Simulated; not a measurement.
# What r²SCAN and CCSD(T) cost for C5H6NOP

C5H6NOP (SMILES Nc1pcccc1O) has 14 atoms, and is taken here as neutral and with spin multiplicity 1. A run at the CCSD(T)/def2-SVP level (146 basis functions) finished in 65 s, on 2 threads of an Arm Neoverse V2.

Neighbour distances include: C–P 1.75 to 1.76 Å, C–O 1.35 Å, C–N 1.44 Å, C–C 1.40 to 1.42 Å. Single points, run with an electronic-structure code. Each one ran with 2 threads of an Arm Neoverse V2.

| Method | Basis | Energy (hartree) | Correlation energy (hartree) | Wall time | Notes |
| --- | --- | --- | --- | --- | --- |
| MP2 | def2-TZVPP (343 functions) | −664.38168 | −1.39102 | 23 s | 12 frozen orbitals |
| CCSD(T) | def2-SVP (146 functions) | −663.72602 | −1.21901 | 65 s | 12 frozen orbitals |

No cost ratio is given, since the runs differ in settings.

Another geometry was used too. Neighbour distances include: C–P 1.73 to 1.75 Å, C–O 1.37 Å, C–N 1.41 Å, C–C 1.38 to 1.40 Å. Single point, run with an electronic-structure code. Settings: def2-SVP (146 functions); no search from other starts. r²SCAN-D4 took 3.9 s on 2 threads of an Arm Neoverse V2. Result: energy −664.91707 hartree, HOMO–LUMO gap 3.56 eV.

The CCSD(T)/def2-SVP run was launched with `dft run input.yaml --threads 2 --pin off --max-ram 5220MiB --events-out events.jsonl --progress --plain --runs-dir runs`.

Each time is the wall time of a single run on a host shared with other jobs, which makes it rough. The times of the program are those of a development build of December 2026. Unless noted, its times include a search for a lower state from other starts. The results hold for the settings shown, and need not be converged.
